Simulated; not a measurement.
# ZrSi7O16: results and run times by method

The system is a supercell of composition ZrSi7O16 with a charge of −1 per cell. A run at the HSE06 level (24 atoms, 1×1×1 shifted k mesh) needed 14 s, on 8 threads of an Intel Xeon 6975P-C (Granite Rapids), building on an earlier run. Every run below took under a minute.

Cell: 24 atoms, edges of 8.726, 8.726 and 7.186 Å, angles of 65.7°, 65.7° and 48.6°, 15.27 Å³ per atom. Single points with forces, run with an electronic-structure code. Settings: a 1×1×1 shifted k mesh; spin-polarised; total moment held. Each one ran with 8 threads of an Intel Xeon 6975P-C (Granite Rapids).
- PBE (plane waves to 550 eV with PAW (an earlier set)): 2.5 s; gap 0.76 eV, largest force 0.017 eV/Å, net moment 1.00 μB
- r²SCAN (plane waves to 500 eV with PAW (an earlier set)): 4.3 s; gap 1.20 eV, largest force 0.640 eV/Å, net moment 1.00 μB
- HSE06 (plane waves to 420 eV with PAW (an earlier set); started from an earlier run; also populations, field gradients and analysis of states): 14 s; gap 1.79 eV, largest force 0.731 eV/Å, net moment 1.00 μB

No ratio to PBE is drawn for r²SCAN or HSE06, since the runs differ in settings.

The HSE06 run was launched with `dft run input.yaml --threads 8 --pin off --max-ram 19783MiB --backend cpu --events-out ev --progress --plain --runs-dir out`.

Each time is the wall time of a single run on a host shared with other jobs, which makes it rough. The times of the program are those of a development build of December 2026. With spin, its times can include a search for a lower state. Gaps lie between the cell's highest filled and lowest empty level on the k mesh. The 1×1×1 mesh is coarse, and a denser one would cost more. Results belong to these settings; their convergence is not shown here.
